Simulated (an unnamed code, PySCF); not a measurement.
# C2H8GeO at 14 levels of theory: results, times and hardware

C2H8GeO (SMILES CC[O][GeH3]) has 12 atoms, and is taken here as neutral and with spin multiplicity 1. A run at the CCSD(T)/def2-TZVPP level (253 basis functions) needed 4.1 min in the unnamed code, on 4 threads of an Arm Neoverse V1. Every run below took under five minutes.

Neighbour distances include: Ge–O 1.78 Å, C–O 1.41 Å, C–C 1.51 Å, Ge–H 1.53 to 1.54 Å. Single points, run with the unnamed code. Each run used 4 threads of an Arm Neoverse V1.

| Method | Basis | Energy (hartree) | Correlation energy (hartree) | HOMO–LUMO gap (eV) | Dipole (D) | Wall time | Notes |
| --- | --- | --- | --- | --- | --- | --- | --- |
| LDA | def2-TZVPP (253 functions) | −2228.83259 | – | 5.46 | – | 1.4 s |  |
| revPBE-D4 | def2-TZVPP (253 functions) | −2233.12661 | – | 5.74 | – | 2.3 s |  |
| B97M-V | def2-TZVPP (253 functions) | −2232.91112 | – | 6.33 | – | 11 s |  |
| r²SCAN-D4 | def2-TZVPP (253 functions) | −2233.21976 | – | 6.34 | 0.96 | 6.0 s | also forces |
| HF | x2c-TZVPPall (253 functions) | −2252.50202 | – | – | 1.21 | 3.9 s | also forces |
| CAM-B3LYP-D4 | def2-TZVPP (253 functions) | −2233.37386 | – | 10.46 | – | 4.0 s |  |
| HSE06-D4 | def2-TZVPP (253 functions) | −2232.86844 | – | 7.28 | – | 3.6 s |  |
| PBE0-D4 | def2-TZVPP (253 functions) | −2232.87729 | – | 8.06 | – | 3.3 s |  |
| B2PLYP | def2-TZVPP (253 functions) | −2232.81936 | – | – | – | 6.0 s | 12 frozen orbitals |
| MP2 | def2-QZVPP (500 functions) | −2231.90146 | −1.15977 | – | – | 29 s | 12 frozen orbitals |
| RPA@PBE | def2-TZVPP (253 functions) | −2232.02960 | −1.40183 | – | – | 6.5 s | 12 frozen orbitals |
| CCSD(T) | def2-TZVPP (253 functions) | −2231.61583 | −0.92425 | – | – | 4.1 min | 12 frozen orbitals |

On like hardware and at like settings, B2PLYP/def2-TZVPP took about 4.4 times as long as LDA/def2-TZVPP, RPA@PBE/def2-TZVPP about 4.8 times and CCSD(T)/def2-TZVPP about 180 times. No ratio to LDA/def2-TZVPP is drawn for r²SCAN-D4/def2-TZVPP or MP2/def2-QZVPP, since the runs differ in settings.

Another geometry was used too. Neighbour distances include: Ge–O 1.74 Å, C–O 1.41 Å, C–C 1.52 Å, Ge–H 1.49 to 1.51 Å. TDDFT calculations with polarisability, run with PySCF 2.14.0 (with in-house routines). Settings: density fitting. Each one ran with 1 thread of an AMD EPYC 9R14 (Zen 4).

| Method | Basis | Lowest singlet excitation (eV) | HOMO–LUMO gap (eV) | Notes |
| --- | --- | --- | --- | --- |
| OPBE | Sadlej pVTZ (208 functions) | 5.55 | 5.53 | 6 singlets; continuum solvent, chloroform |
| PBE0 | def2-SVPD (165 functions) | 6.48 | 7.92 | 6 singlets and 2 triplets |

The CCSD(T)/def2-TZVPP run was launched with `dft run in.yaml --threads 4 --pin off --events-out ev --progress --plain --max-ram 10444MiB`.

Each time is the wall time of a single run on a host shared with other jobs, which makes it rough. The times of the unnamed code are those of a development build of December 2026. Unless noted, its times include a search for a lower state from other starts. Results belong to these settings; their convergence is not shown here.
